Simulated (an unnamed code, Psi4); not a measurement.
# SiBr4 at 2 levels of theory: results, times and hardware

SiBr4 has 5 atoms, and is taken here with a charge of −1 and with spin multiplicity 2. A run at the RPA@PBE/6-31G* level (159 basis functions) needed 19 s in the unnamed code, on 1 thread of an Arm Neoverse V2.

Neighbour distances: Si–Br 2.19 Å. Single point, run with the unnamed code. Settings: 6-31G* (159 functions); unrestricted; density fitting. RPA@PBE (41 frozen orbitals) took 19 s on 1 thread of an Arm Neoverse V2. Result: energy −10579.00646 hartree, correlation energy −1.58018 hartree.

Another geometry was used too. Neighbour distances: Si–Br 2.20 Å. Single point, run with Psi4 1.11. Settings: def2-SVPD (188 functions); unrestricted; density fitting; ωB97X-D. Result: energy −10585.21372 hartree.

The RPA@PBE/6-31G* run was launched with `dft run input.yaml --threads 1 --pin off --max-ram 3480MiB --events-out events.jsonl --progress --plain --runs-dir runs`.

Each time is the wall time of a single run on a host shared with other jobs, which makes it rough. The times of the unnamed code are those of a development build of December 2026. Unless noted, its times include a search for a lower state from other starts. Results belong to these settings; their convergence is not shown here.
